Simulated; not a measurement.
# C4H5ClN2O at 3 levels of theory: results, times and hardware

C4H5ClN2O (SMILES COc1cc(Cl)[nH]n1) has 13 atoms, and is taken here as neutral and with spin multiplicity 1. A run at the CCSD(T)/def2-SVP level (141 basis functions) needed 83 s, on 2 threads of an Intel Xeon at 2.5 GHz (Skylake/Cascade Lake). Every run below took under five minutes.

Neighbour distances include: C–Cl 1.72 Å, C–O 1.34 to 1.42 Å, N–N 1.35 Å, C–N 1.33 to 1.36 Å. Single points, computed with an electronic-structure code. Hardware for each run: 2 threads of an Intel Xeon at 2.5 GHz (Skylake/Cascade Lake).
- MP2 (def2-TZVPP, 329 functions; 12 frozen orbitals): 32 s; energy −799.20514 hartree, correlation energy −1.46751 hartree
- CCSD(T) (def2-SVP, 141 functions; 12 frozen orbitals): 83 s; energy −798.44907 hartree, correlation energy −1.25951 hartree

No ratio is drawn from the two times, since the runs differ in settings.

Another geometry was used too. Neighbour distances include: C–Cl 1.70 Å, C–O 1.34 to 1.42 Å, N–N 1.34 Å, C–N 1.32 to 1.35 Å. Single point, run with an electronic-structure code. Settings: def2-SVP (141 functions); no search from other starts. r²SCAN-D4 took 5.1 s on 2 threads of an Intel Xeon at 2.5 GHz (Skylake/Cascade Lake). Result: energy −799.71819 hartree, HOMO–LUMO gap 5.33 eV.

The CCSD(T)/def2-SVP run was launched with `dft run input.yaml --threads 2 --pin off --max-ram 5220MiB --events-out events.jsonl --progress --plain --runs-dir runs`.

Each time is the wall time of a single run on a shared host, where other jobs can slow it. The times of the program are those of a development build of December 2026. Unless noted, its times include a search for a lower state from other starts. Results belong to these settings; their convergence is not shown here.
